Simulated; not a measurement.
# GeSiPH7 at 2 levels of theory: results, times and hardware

GeSiPH7 (SMILES [PH]=[GeH2].[SiH4]) has 10 atoms, and is taken here as neutral and with spin multiplicity 1. A run at the r²SCAN-D4/def2-SVP level (103 basis functions) took 1.5 s, on 2 threads of an Intel Xeon 6975P-C (Granite Rapids).

Neighbour distances: Ge–P 2.15 Å, Ge–H 1.53 to 1.54 Å, P–H 1.39 Å, Si–H 1.46 to 1.47 Å. No bond of normal length joins GePH3 and SiH4, which come within 2.82 Å. Single points, run with an electronic-structure code. Hardware for each run: 2 threads of an Intel Xeon 6975P-C (Granite Rapids).

| Method | Basis | Energy (hartree) | HOMO–LUMO gap (eV) | Wall time | Notes |
| --- | --- | --- | --- | --- | --- |
| r²SCAN-D4 | def2-SVP (103 functions) | −2711.47397 | 3.20 | 1.5 s | no search from other starts |
| HF | STO-3G (43 functions) | −2678.25318 | – | 0.18 s |  |

No ratio is drawn from the two times, since the runs differ in settings.

The r²SCAN-D4/def2-SVP run was launched with `dft run input.yaml --threads 2 --pin off --max-ram 4350MiB --events-out events.jsonl --progress --plain --runs-dir runs`.

Times are wall-clock times, each measured once on a host shared with other jobs, which makes it rough. The program was a development build of December 2026, and later builds may differ in speed. Unless noted, its times include a search for a lower state from other starts. Results belong to these settings; their convergence is not shown here.
